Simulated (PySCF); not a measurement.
# C4H10OSi at 3 levels of theory: results, times and hardware

C4H10OSi (SMILES C=CC[SiH2]OC) has 16 atoms, and is taken here as neutral and with spin multiplicity 1. An NMR calculation at the PBE0/pcSseg-1 level (159 basis functions) needed 17 s in PySCF, on 1 thread of an Arm Neoverse V1. Every run below took under a minute.

Neighbour distances include: Si–O 1.62 Å, Si–C 1.90 Å, C–O 1.39 Å, C–C 1.32 to 1.49 Å. NMR calculations with field gradients, run with PySCF 2.14.0 (with in-house routines). Settings: density fitting. Each one ran with 1 thread of an Arm Neoverse V1.

| Method | Basis | Mean C shielding (ppm) | Mean H shielding (ppm) | HOMO–LUMO gap (eV) | Wall time |
| --- | --- | --- | --- | --- | --- |
| HCTH407 | pcSseg-1 (159 functions) | 100.1 | 27.53 | 5.27 | 27 s |
| OLYP | 6-311G** (176 functions) | 105.7 | 27.88 | 5.23 | 35 s |
| PBE0 | pcSseg-1 (159 functions) | 100.8 | 27.59 | 7.28 | 17 s |

On like hardware and at like settings, PBE0/pcSseg-1 took about 0.61 times as long as HCTH407/pcSseg-1. A ratio under one can come from fewer iterations or a quieter host.

Each time is the wall time of a single run on a shared host, where other jobs can slow it. Results belong to these settings; their convergence is not shown here.
